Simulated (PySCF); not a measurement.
# NdCl2: results and run times by method

NdCl2 has 3 atoms, and is taken here with a charge of +2 and with spin multiplicity 1. A run at the ωB97X level (66 basis functions) needed 3.1 s in PySCF, on 2 threads of an Arm Neoverse V1, building on an earlier run.

Neighbour distances: Nd–Cl 2.32 Å. Single points with forces, run with PySCF 2.14.0. Settings: Nd lcecp-2-SVP with ECP48, Cl def2-SVP (66 functions); density fitting; 2 f electrons in the core, outside the multiplicity; started from an earlier run. Each run used 2 threads of an Arm Neoverse V1.
- BP86: 2.7 s; energy −959.59183 hartree, HOMO–LUMO gap 3.39 eV
- ωB97X: 3.1 s; energy −959.40253 hartree, HOMO–LUMO gap 9.60 eV

No cost ratio is given, because of a start from an earlier run.

The ωB97X run was launched with `OMP_NUM_THREADS=2 python run.py`.

Each time is the wall time of a single run on a shared host, where other jobs can slow it. Results belong to these settings; their convergence is not shown here.
